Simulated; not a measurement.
# How long does MP2 take for Si2HF2?

Si2HF2 (SMILES F[SiH](F)[Si]) has 5 atoms, and is taken here as neutral and with spin multiplicity 2. A run at the MP2/def2-TZVPP level (160 basis functions) finished in 45 s, on 1 thread of an Intel Xeon Platinum 8259CL (Cascade Lake). Every run below took under a minute.

Neighbour distances: Si–Si 2.39 Å, Si–F 1.62 to 1.63 Å, Si–H 1.49 Å. Single points, run with an electronic-structure code. Settings: unrestricted. Each run used 1 thread of an Intel Xeon Platinum 8259CL (Cascade Lake).

| Method | Basis | Energy (hartree) | Correlation energy (hartree) | Dipole (D) | Wall time | Notes |
| --- | --- | --- | --- | --- | --- | --- |
| PBE0 | def2-TZVPD (175 functions) | −778.98134 | – | 2.06 | 51 s | also forces |
| MP2 | def2-TZVPP (160 functions) | −778.17078 | −0.67777 | – | 45 s | 12 frozen orbitals |
| CCSD(T) | def2-SVP (69 functions) | −777.57616 | −0.55633 | – | 20 s | 12 frozen orbitals |

No ratio to PBE0/def2-TZVPD is drawn for MP2/def2-TZVPP or CCSD(T)/def2-SVP, since the runs differ in settings. ⟨S²⟩ of the unrestricted determinant reaches 1.03, against 0.75 for a pure spin state.

Another geometry was used too. Neighbour distances: Si–Si 2.28 Å, Si–F 1.63 Å, Si–H 1.46 Å. Single point, run with an electronic-structure code. Settings: def2-SVP (69 functions); unrestricted; no search from other starts. r²SCAN-D4 took 5.1 s on 1 thread of an Intel Xeon Platinum 8259CL (Cascade Lake). Result: energy −778.79815 hartree.

The MP2/def2-TZVPP run was launched with `dft run input.yaml --threads 1 --pin off --max-ram 2610MiB --events-out events.jsonl --progress --plain --runs-dir runs`.

Times are wall-clock times, each measured once on a host shared with other jobs, which makes it rough. The program was a development build of December 2026, and later builds may differ in speed. Unless noted, its times include a search for a lower state from other starts. The results hold for the settings shown, and need not be converged.
